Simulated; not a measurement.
# The cost of calculations on Al16N15H

The system is a supercell of composition Al16N15H. A run at the HSE06 level (32 atoms, 1×1×1 shifted k mesh) needed 18 s, on one NVIDIA H100 GPU and 2 threads of an AMD EPYC 7R13 (Zen 3), building on an earlier run.

Cell: 32 atoms, edges of 6.260, 6.260 and 10.036 Å, angles of 90°, 90° and 120°, 10.65 Å³ per atom. Single points with forces, run with an electronic-structure code. Settings: a 1×1×1 shifted k mesh; no spin polarisation. Each one ran with one NVIDIA H100 GPU and 2 threads of an AMD EPYC 7R13 (Zen 3).

| Method | Basis | Gap (eV) | Largest force (eV/Å) | Wall time | Notes |
| --- | --- | --- | --- | --- | --- |
| LDA | PAW, 420 eV | 2.51 | 0.239 | 9.4 s |  |
| PBE | PAW, 550 eV | 2.60 | 0.022 | 11 s |  |
| r²SCAN | PAW, 500 eV | 2.99 | 0.291 | 14 s |  |
| HSE06 | PAW, 420 eV | 3.62 | 0.289 | 18 s | started from an earlier run; also populations and analysis of states |

No ratio to PBE is drawn for r²SCAN or HSE06, since the runs differ in settings. From LDA to HSE06 the gap goes from 2.51 to 3.62 eV. At one k point in this cell, the results of HSE06 may be off.

Each time is the wall time of a single run on a host shared with other jobs, which makes it rough. Other jobs may have used the GPU too. The times of the program are those of a development build of December 2026. Gaps lie between the cell's highest filled and lowest empty level on the k mesh. The 1×1×1 mesh is coarse, and a denser one would cost more. Results belong to these settings; their convergence is not shown here.
